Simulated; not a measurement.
# How long does CCSD(T) take for AuSnSiNH4?

AuSnSiNH4 has 8 atoms, and is taken here as neutral and with spin multiplicity 1. A run at the CCSD(T)/def2-SVP level (110 basis functions) finished in 29 s, on 2 threads of an Arm Neoverse V1. Every run below took under a minute.

Neighbour distances include: Au–Sn 2.77 Å, Au–Si 2.48 Å, Sn–Si 2.60 Å, Si–N 1.71 Å. Single points, computed with an electronic-structure code. Settings: core potential. Each one ran with 2 threads of an Arm Neoverse V1.

| Method | Basis | Energy (hartree) | Correlation energy (hartree) | HOMO–LUMO gap (eV) | Dipole (D) | Wall time | Notes |
| --- | --- | --- | --- | --- | --- | --- | --- |
| PBE0 | def2-TZVPD (215 functions) | −696.60212 | – | 4.03 | 2.05 | 12 s | also forces |
| MP2 | def2-TZVPP (235 functions) | −695.23412 | −1.30888 | – | – | 11 s | 10 frozen orbitals |
| CCSD(T) | def2-SVP (110 functions) | −694.52065 | −0.78470 | – | – | 29 s | 10 frozen orbitals |

No ratio to PBE0/def2-TZVPD is drawn for MP2/def2-TZVPP or CCSD(T)/def2-SVP, since the runs differ in settings.

The CCSD(T)/def2-SVP run was launched with `dft run input.yaml --threads 2 --pin off --max-ram 4350MiB --events-out events.jsonl --progress --plain --runs-dir runs`.

Times are wall-clock times, each measured once on a shared host, where other jobs can slow it. The program was a development build of December 2026, and later builds may differ in speed. Unless noted, its times include a search for a lower state from other starts. Results belong to these settings; their convergence is not shown here.
